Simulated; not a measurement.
# C2H7ClSi at 2 levels of theory: results, times and hardware

C2H7ClSi has 11 atoms, and is taken here with a charge of +1 and with spin multiplicity 2. A run at the B97/x2c-TZVPPall level (244 basis functions) took 17 s, on 4 threads of an Arm Neoverse V1. Every run below took under a minute.

Neighbour distances include: C–Cl 1.80 Å, Si–C 1.89 Å, C–C 1.51 Å, Si–H 1.48 to 1.49 Å. Single point with forces, computed with an electronic-structure code. Settings: 6-31G (58 functions); unrestricted; density fitting. B2GP-PLYP (12 frozen orbitals) took 11 s on 4 threads of an Arm Neoverse V1. Result: energy −829.01868 hartree.

Another geometry was used too. Neighbour distances include: C–Cl 2.02 Å, Si–C 2.12 Å, C–C 1.70 Å, Si–H 1.66 to 1.67 Å. The geometry need not be a minimum. Single point with forces, run with an electronic-structure code. Settings: x2c-TZVPPall (244 functions); restricted open-shell; density fitting. B97 took 17 s on 4 threads of an Arm Neoverse V1. Result: energy −831.63935 hartree.

The B97/x2c-TZVPPall run was launched with `dft run in.yaml --threads 4 --pin off --events-out ev --progress --plain --max-ram 10444MiB`.

Each time is the wall time of a single run on a shared host, where other jobs can slow it. The program was a development build of December 2026, and later builds may differ in speed. Unless noted, its times include a search for a lower state from other starts. Results belong to these settings; their convergence is not shown here.
